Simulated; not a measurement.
# The cost of calculations on C2H3MgNaO

C2H3MgNaO has 8 atoms, and is taken here as neutral and with spin multiplicity 1. A run at the r²SCAN-D4/def2-SVP level (90 basis functions) took 5.1 s, on 1 thread of an Intel Xeon at 2.5 GHz (Skylake/Cascade Lake).

Neighbour distances include: Na–Mg 2.80 Å, Mg–O 1.94 Å, Na–O 2.22 Å, Mg–C 2.50 to 2.67 Å. Single points, computed with an electronic-structure code. Each one ran with 1 thread of an Intel Xeon at 2.5 GHz (Skylake/Cascade Lake).

| Method | Basis | Energy (hartree) | Wall time | Notes |
| --- | --- | --- | --- | --- |
| r²SCAN-D4 | def2-SVP (90 functions) | −515.10445 | 5.1 s | no search from other starts |
| HF | STO-3G (36 functions) | −507.09915 | 1.1 s |  |

No cost ratio is given, since the runs differ in settings.

The r²SCAN-D4/def2-SVP run was launched with `dft run input.yaml --threads 1 --pin off --max-ram 2610MiB --events-out events.jsonl --progress --plain --runs-dir runs`.

Each time is the wall time of a single run on a host shared with other jobs, which makes it rough. The times of the program are those of a development build of December 2026. Unless noted, its times include a search for a lower state from other starts. Results belong to these settings; their convergence is not shown here.
